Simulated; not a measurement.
# The cost of calculations on ZrNH3Cl2F2

ZrNH3Cl2F2 has 9 atoms, and is taken here as neutral and with spin multiplicity 1. A geometry optimisation at the BHLYP-D4/def2-SVP level (124 basis functions) finished in 29 s, on 4 threads of an Arm Neoverse V2.

Neighbour distances at the start include: Zr–Cl 2.35 Å, Zr–F 1.89 Å, Zr–N 2.15 Å, Cl–H 1.33 Å. No bond of normal length joins ZrNH2ClF2 and HCl, which come within 2.25 Å. Geometry optimisation, run with an electronic-structure code. Settings: def2-SVP (124 functions); core potential. BHLYP-D4 took 29 s on 4 threads of an Arm Neoverse V2. Result: energy −1223.31789 hartree, dipole 3.76 D.

Neighbour distances at the start include: Zr–Cl 2.39 Å, Zr–F 1.90 to 1.96 Å, Zr–N 2.01 Å, Cl–H 1.32 Å. No bond of normal length joins ZrNH2ClF2 and HCl, which come within 2.12 Å. Geometry optimisation, computed with an electronic-structure code. Settings: def2-SVP (124 functions); core potential. HF took 43 s on 2 threads of an Arm Neoverse V1. Result: energy −1220.41525 hartree, dipole 3.14 D.

The BHLYP-D4 run was launched with `dft run input.yaml --threads 4 --pin off --max-ram 5120MiB --backend cpu --events-out ev --progress --plain --runs-dir out`.

Each time is the wall time of a single run on a host shared with other jobs, which makes it rough. The program was a development build of December 2026, and later builds may differ in speed. Unless noted, its times include a search for a lower state from other starts. Results belong to these settings; their convergence is not shown here.
